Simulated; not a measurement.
The cost of calculations on CH6N2OSi

CH6N2OSi (SMILES N=CO[SiH2]N) has 11 atoms, and is taken here as neutral and with spin multiplicity 1. A run at the CCSD(T)/def2-TZVPP level (250 basis functions) finished in 2.7 min, on 4 threads of an Arm Neoverse V1.

Neighbour distances include: Si–O 1.70 Å, Si–N 1.70 Å, C–O 1.33 Å, C–N 1.26 Å. Single points, computed with an electronic-structure code. Each one ran with 4 threads of an Arm Neoverse V1.

Method     Basis                       Energy (hartree)  Correlation energy (hartree)  HOMO–LUMO gap (eV)  Dipole (D)  Wall time  Notes
LDA        def2-TZVPP (250 functions)  −513.13999        –                             5.07                –           1.2 s
revPBE-D4  def2-TZVPP (250 functions)  −515.99870        –                             5.25                –           2.0 s
B97M-V     def2-TZVPP (250 functions)  −515.99327        –                             5.97                –           9.5 s
r²SCAN-D4  def2-TZVPP (250 functions)  −515.96329        –                             5.77                1.77        4.6 s      also forces
HSE06-D4   def2-TZVPP (250 functions)  −515.71703        –                             6.95                –           3.2 s
LC-ωPBE    def2-TZVPP (250 functions)  −515.87715        –                             12.95               –           2.6 s
PBE0-D4    def2-TZVPP (250 functions)  −515.73538        –                             7.74                –           2.8 s
B2PLYP     def2-TZVPP (250 functions)  −515.82151        –                             –                   –           6.0 s      9 frozen orbitals
MP2        def2-QZVPP (478 functions)  −515.25697        −1.00053                      –                   –           22 s       9 frozen orbitals
RPA@PBE    def2-TZVPP (250 functions)  −515.67292        −1.50018                      –                   –           5.5 s      9 frozen orbitals
CCSD(T)    def2-TZVPP (250 functions)  −515.23875        −1.00262                      –                   –           2.7 min    9 frozen orbitals

At the same numerical settings on the same kind of machine, B2PLYP/def2-TZVPP took about 4.8 times as long as LDA/def2-TZVPP, RPA@PBE/def2-TZVPP about 4.4 times and CCSD(T)/def2-TZVPP about 130 times. No ratio to LDA/def2-TZVPP is drawn for r²SCAN-D4/def2-TZVPP or MP2/def2-QZVPP, since the runs differ in settings.

The CCSD(T)/def2-TZVPP run was launched with:
    dft run in.yaml --threads 4 --pin off --events-out ev --progress --plain --max-ram 10444MiB

Each time is the wall time of a single run on a host shared with other jobs, which makes it rough. The program was a development build of December 2026, and later builds may differ in speed. Unless noted, its times include a search for a lower state from other starts. The results hold for the settings shown, and need not be converged.
